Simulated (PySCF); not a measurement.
# C4H8GeSSi: results and run times by method

C4H8GeSSi (SMILES [SiH3]c1cc[c]([GeH3])s1) has 15 atoms, and is taken here as neutral and with spin multiplicity 1. An NMR calculation at the B3LYP/pcSseg-1 level (197 basis functions) took 33 s in PySCF, on 1 thread of an Arm Neoverse V1. Every run below took under a minute.

Neighbour distances include: Ge–C 1.93 Å, C–S 1.73 Å, Si–C 1.87 Å, C–C 1.37 to 1.41 Å. NMR calculation with field gradients, computed with PySCF 2.14.0 (with in-house routines). Settings: pcSseg-1 (197 functions); density fitting; continuum solvent, dichloromethane. B3LYP took 33 s on 1 thread of an Arm Neoverse V1. Result: mean C shielding 35.5 ppm, mean H shielding 26.65 ppm, HOMO–LUMO gap 5.61 eV.

Another geometry was used too. Neighbour distances include: Ge–C 1.92 Å, C–S 1.72 to 1.75 Å, Si–C 1.86 Å, C–C 1.37 to 1.41 Å. Single point, run with PySCF 2.14.0 (with in-house routines). Settings: pcseg-1 (159 functions); density fitting. r²SCAN took 25 s on 1 thread of an Arm Neoverse V1. Result: energy −2921.43516 hartree, HOMO–LUMO gap 4.40 eV, dipole 0.78 D.

Each time is the wall time of a single run on a shared host, where other jobs can slow it. Results belong to these settings; their convergence is not shown here.
